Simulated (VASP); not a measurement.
The cost of calculations on InAl3Sb3As

The system is an interface cell of composition InAl3Sb3As. A run at the HSE06 level (8 atoms, 4×4×1 k mesh) took 32 min in VASP, with 1 MPI rank on an Intel Xeon Platinum 8375C (Ice Lake).

Cell: 8 atoms, edges of 4.304, 4.304 and 12.334 Å, angles of 90°. Single points with forces and stress, run with VASP 6.6.1. Settings: plane waves to 400 eV with PAW (Al, As, In_d, Sb); no spin polarisation.

Method  k mesh  Gap (eV)  Largest force (eV/Å)  Wall time  Hardware                                          Notes
PBEsol  6×6×2   0.69      0.034                 1.9 min    1 MPI rank, Intel Xeon
HSE06   4×4×1   1.41      0.063                 32 min     1 MPI rank, Intel Xeon Platinum 8375C (Ice Lake)  also fields on a grid

No cost ratio is given, since the runs differ in hardware and settings. The time of HSE06 includes a first step with PBE, which took 33 s.

Each step of the HSE06 run was launched with:
    mpirun -np 1 vasp_std > vasp.out

Each time is the wall time of a single run on a host shared with other jobs, which makes it rough. Gaps lie between the cell's highest filled and lowest empty level on the k mesh. The results hold for the settings shown, and need not be converged.
